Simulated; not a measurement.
How long does HSE06 take for K3NaCl4?

The system is a crystal of composition K3NaCl4. A run at the HSE06 level (8 atoms, 4×4×4 k mesh) took 2.2 min, on 4 threads of an Intel Xeon 6975P-C (Granite Rapids). Every run below took under five minutes.

Starting cell: 8 atoms, space group C2/m, edges of 4.320, 7.483 and 7.483 Å, angles of 99.6°, 90° and 106.8°, 28.51 Å³ per atom. Relaxations of cell and atoms, run with an electronic-structure code. Further output: fields on a grid. Settings: a 6×6×4 k mesh; no spin polarisation. Hardware for each run: 4 threads of an Arm Neoverse N1.

Method  Basis        Relaxed volume (Å³/atom)  Gap (eV)  Wall time
PBEsol  PAW, 420 eV  28.20                     5.00      75 s
r²SCAN  PAW, 500 eV  28.76                     5.77      3.3 min

No ratio is drawn from the two times, since the runs differ in settings.

Another cell: 8 atoms, space group C2/m, edges of 4.295, 7.459 and 7.470 Å, angles of 99.7°, 90° and 106.7°, 28.20 Å³ per atom. Single points with forces, stress and bands on a path, run with an electronic-structure code. Settings: plane waves to 420 eV with PAW; no spin polarisation.

Method  k mesh  Gap (eV)  Pressure (GPa)  Largest force (eV/Å)  Wall time  Hardware
PBEsol  6×6×4   5.00      0.0             0.002                 21 s       4 threads, Arm Neoverse N1
HSE06   4×4×4   6.50      0.9             0.029                 2.2 min    4 threads, Intel Xeon 6975P-C (Granite Rapids)

No cost ratio is given, since the runs differ in hardware and settings.

The HSE06 run was launched with:
    dft run input.yaml --threads 4 --pin off --max-ram 10240MiB --backend cpu --events-out ev --progress --plain --runs-dir out

Times are wall-clock times, each measured once on a shared host, where other jobs can slow it. The program was a development build of December 2026, and later builds may differ in speed. Gaps are read on the k mesh, which can miss the band edges. Results belong to these settings; their convergence is not shown here.
